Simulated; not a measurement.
# Timings for GeSi2H5Cl: HF and r²SCAN

GeSi2H5Cl (SMILES [H+].[SiH3][SiH]=[Ge-][Cl]) has 9 atoms, and is taken here as neutral and with spin multiplicity 1. A run at the r²SCAN-D4/def2-SVP level (111 basis functions) needed 2.7 s, on 2 threads of an Arm Neoverse V2. Every run below took under ten seconds.

Neighbour distances: Ge–Cl 2.18 Å, Ge–Si 2.43 Å, Si–Si 2.33 Å, Si–H 1.47 to 1.48 Å. No bond of normal length joins GeSi2H4Cl and H, which come within 2.00 Å. Single points, computed with an electronic-structure code. Each run used 2 threads of an Arm Neoverse V2.

| Method | Basis | Energy (hartree) | HOMO–LUMO gap (eV) | Wall time | Notes |
| --- | --- | --- | --- | --- | --- |
| r²SCAN-D4 | def2-SVP (111 functions) | −3118.50501 | 2.77 | 2.7 s | no search from other starts |
| HF | STO-3G (50 functions) | −3080.40299 | – | 0.28 s |  |

No cost ratio is given, since the runs differ in settings.

The r²SCAN-D4/def2-SVP run was launched with `dft run input.yaml --threads 2 --pin off --max-ram 4350MiB --events-out events.jsonl --progress --plain --runs-dir runs`.

Times are wall-clock times, each measured once on a host shared with other jobs, which makes it rough. The program was a development build of December 2026, and later builds may differ in speed. Unless noted, its times include a search for a lower state from other starts. The results hold for the settings shown, and need not be converged.
